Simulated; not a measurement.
# MgSiH3Br at 7 levels of theory: results, times and hardware

MgSiH3Br has 6 atoms, and is taken here as neutral and with spin multiplicity 1. A run at the CCSD(T)/def2-TZVPP level (164 basis functions) finished in 56 s, on 2 threads of an Arm Neoverse V2.

Neighbour distances: Mg–Br 2.34 Å, Mg–Si 2.56 Å, Si–H 1.49 Å. Single points, run with an electronic-structure code. Settings: def2-TZVPP (164 functions). Hardware for each run: 2 threads of an Arm Neoverse V2.

| Method | Energy (hartree) | Correlation energy (hartree) | HOMO–LUMO gap (eV) | Wall time | Notes |
| --- | --- | --- | --- | --- | --- |
| PBE-D4 | −3064.94106 | – | – | 1.7 s |  |
| r²SCAN-D4 | −3065.53821 | – | – | 3.9 s |  |
| B3LYP-D4 | −3065.68913 | – | – | 2.5 s |  |
| PBE0-D4 | −3065.08255 | – | 6.19 | 2.7 s |  |
| ωB97M-V | −3065.41952 | – | – | 10 s |  |
| CCSD(T) | −3063.44652 | −0.65251 | – | 56 s | 15 frozen orbitals |

On like hardware and at like settings, r²SCAN-D4 took about 2.3 times as long as PBE-D4, ωB97M-V about 5.9 times and CCSD(T) about 33 times.

Neighbour distances at the start: Mg–Br 2.37 Å, Mg–Si 2.57 Å, Si–H 1.51 Å. Geometry optimisations, computed with an electronic-structure code. Settings: def2-SVP (83 functions).

| Method | Energy (hartree) | Correlation energy (hartree) | Dipole (D) | Wall time | Hardware |
| --- | --- | --- | --- | --- | --- |
| PBE0-D4 | −3064.59845 | – | 1.33 | 90 s | 1 thread, Intel Xeon at 2.5 GHz (Skylake/Cascade Lake) |
| MP2 | −3062.67315 | −0.36795 | – | 39 s | 1 thread, Arm Neoverse N1 |

No cost ratio is given, since the runs differ in hardware. A busy host probably lengthened the run of PBE0-D4.

The CCSD(T)/def2-TZVPP run was launched with `dft run in.yaml --threads 2 --pin off --events-out ev --progress --plain --max-ram 4352MiB`.

Times are wall-clock times, each measured once on a shared host, where other jobs can slow it. The program was a development build of December 2026, and later builds may differ in speed. Unless noted, its times include a search for a lower state from other starts. The results hold for the settings shown, and need not be converged.
